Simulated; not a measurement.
# The cost of calculations on MgCl2

MgCl2 has 3 atoms, and is taken here with a charge of −1 and with spin multiplicity 2. A run at the CCSD(T)/def2-TZVPPD level (137 basis functions) needed 13 s, on 4 threads of an Arm Neoverse V1, building on an earlier run. Every run below took under a minute.

Neighbour distances: Mg–Cl 2.31 Å. Single points, run with an electronic-structure code. Settings: unrestricted; no search from other starts. Hardware for each run: 4 threads of an Arm Neoverse V1.

| Method | Basis | Energy (hartree) | Correlation energy (hartree) | Wall time | Notes |
| --- | --- | --- | --- | --- | --- |
| BLYP-D4 | def2-TZVPD (127 functions) | −1120.70380 | – | 1.4 s | started from an earlier run |
| PBE-D4 | def2-TZVPD (127 functions) | −1120.20114 | – | 1.2 s | started from an earlier run |
| r²SCAN-D4 | def2-TZVPD (127 functions) | −1120.61755 | – | 3.1 s | started from an earlier run |
| HF | 6-31G (39 functions) | −1118.73131 | – | 0.15 s |  |
| B3LYP-D4 | def2-TZVPD (127 functions) | −1120.75801 | – | 1.7 s | started from an earlier run |
| HSE06-D4 | def2-TZVPD (127 functions) | −1120.27377 | – | 1.7 s | started from an earlier run |
| ωB97M-V | def2-TZVPD (127 functions) | −1120.64075 | – | 4.9 s | started from an earlier run |
| MP2 | def2-TZVPD (127 functions) | −1119.40188 | −0.57066 | 0.80 s | 11 frozen orbitals; started from an earlier run |
| RPA@PBE | def2-TZVPD (127 functions) | −1119.72402 | −0.92345 | 1.9 s | 11 frozen orbitals; started from an earlier run |
| CCSD(T) | def2-TZVPPD (137 functions) | −1119.46639 | −0.63514 | 13 s | 11 frozen orbitals; started from an earlier run |

No ratio to PBE-D4/def2-TZVPD is drawn for the higher levels, because of different settings or a start from an earlier run. The highest filled level lies above zero in at least one run, where the extra charge is then held only by the finite basis.

The CCSD(T)/def2-TZVPPD run was launched with `dft run in.yaml --threads 4 --pin off --events-out ev --progress --plain --max-ram 3916MiB`.

Times are wall-clock times, each measured once on a shared host, where other jobs can slow it. The program was a development build of December 2026, and later builds may differ in speed. Results belong to these settings; their convergence is not shown here.
